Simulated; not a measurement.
# What PBE and PBE0 cost for C13H28O4Se

C13H28O4Se has 46 atoms, and is taken here with a charge of −1 and with spin multiplicity 2. A run at the PBE0-D4/def2-TZVP level (743 basis functions) needed 10 s, on one NVIDIA H100 GPU and 2 threads of an AMD EPYC 7R13 (Zen 3).

Neighbour distances include: C–Se 1.98 Å, C–O 1.41 to 1.43 Å, C–C 1.53 Å, Se–H 1.49 Å. Single points, run with an electronic-structure code. Settings: def2-TZVP (743 functions); unrestricted; no search from other starts; density fitting. Hardware for each run: one NVIDIA H100 GPU and 2 threads of an AMD EPYC 7R13 (Zen 3).

| Method | Energy (hartree) | Wall time | Notes |
| --- | --- | --- | --- |
| PBE-D4 | −3213.54539 | 8.0 s | started from an earlier run |
| PBE0-D4 | −3213.68320 | 10 s |  |
| r²SCAN0-D4 | −3214.31274 | 17 s | started from an earlier run |

No ratio to PBE-D4 is drawn for PBE0-D4 or r²SCAN0-D4, because of different settings or a start from an earlier run. The highest filled level lies above zero in at least one run, where the extra charge is then held only by the finite basis.

The PBE0-D4 run was launched with `dft run in.yaml --threads 2 --pin off --events-out ev --progress --plain --max-ram 22528MiB --backend cuda --devices 0, --max-vram 18GiB`.

Each time is the wall time of a single run on a host shared with other jobs, which makes it rough. Other jobs may have used the GPU too. The program was a development build of December 2026, and later builds may differ in speed. The results hold for the settings shown, and need not be converged.
